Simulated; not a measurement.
Timings for CaO: PBE and r²SCAN

The system is a crystal of composition CaO. A run at the r²SCAN level (4 atoms, 12×12×12 k mesh) finished in 42 s, on 1 thread of an Arm Neoverse V2, building on an earlier run.

Cell: 4 atoms, space group R3m, edges of 6.139 Å, angles of 31.7°, 14.15 Å³ per atom. Single points with analysis of states, computed with an electronic-structure code. Settings: a 12×12×12 k mesh; no spin polarisation; started from an earlier run. Each run used 1 thread of an Arm Neoverse V2.

Method  Basis        Gap (eV)  Wall time
PBE     PAW, 420 eV  3.70      20 s
r²SCAN  PAW, 500 eV  4.22      42 s

No cost ratio is given, since the runs differ in settings.

The r²SCAN run was launched with:
    dft run input.yaml --threads 1 --pin off --max-ram 2560MiB --backend cpu --events-out ev --progress --plain --runs-dir out

Times are wall-clock times, each measured once on a shared host, where other jobs can slow it. The program was a development build of December 2026, and later builds may differ in speed. Gaps are read on the k mesh, which can miss the band edges. The results hold for the settings shown, and need not be converged.
